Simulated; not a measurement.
BSiH7SeO at 3 levels of theory: results, times and hardware

BSiH7SeO (SMILES [BH3-][OH+][SiH2][SeH]) has 11 atoms, and is taken here as neutral and with spin multiplicity 1. A run at the CCSD(T)/def2-SVP level (113 basis functions) finished in 14 s, on 2 threads of an Arm Neoverse V1.

Neighbour distances include: Si–Se 2.26 Å, Si–O 1.73 Å, B–O 1.68 Å, Se–H 1.47 Å. Single points, run with an electronic-structure code. Each one ran with 2 threads of an Arm Neoverse V1.

Method   Basis                       Energy (hartree)  Correlation energy (hartree)  Wall time  Notes
MP2      def2-TZVPP (250 functions)  −2793.27223       −0.77782                      7.2 s      16 frozen orbitals
CCSD(T)  def2-SVP (113 functions)    −2792.66738       −0.70190                      14 s       16 frozen orbitals

No cost ratio is given, since the runs differ in settings.

Another geometry was used too. Neighbour distances include: Si–Se 2.25 Å, Si–O 1.67 Å, B–O 1.64 Å, Se–H 1.45 Å. Single point, run with an electronic-structure code. Settings: def2-SVP (113 functions); no search from other starts. r²SCAN-D4 took 2.3 s on 2 threads of an Arm Neoverse V1. Result: energy −2794.80081 hartree.

The CCSD(T)/def2-SVP run was launched with:
    dft run input.yaml --threads 2 --pin off --max-ram 4350MiB --events-out events.jsonl --progress --plain --runs-dir runs

Each time is the wall time of a single run on a shared host, where other jobs can slow it. The program was a development build of December 2026, and later builds may differ in speed. Unless noted, its times include a search for a lower state from other starts. The results hold for the settings shown, and need not be converged.
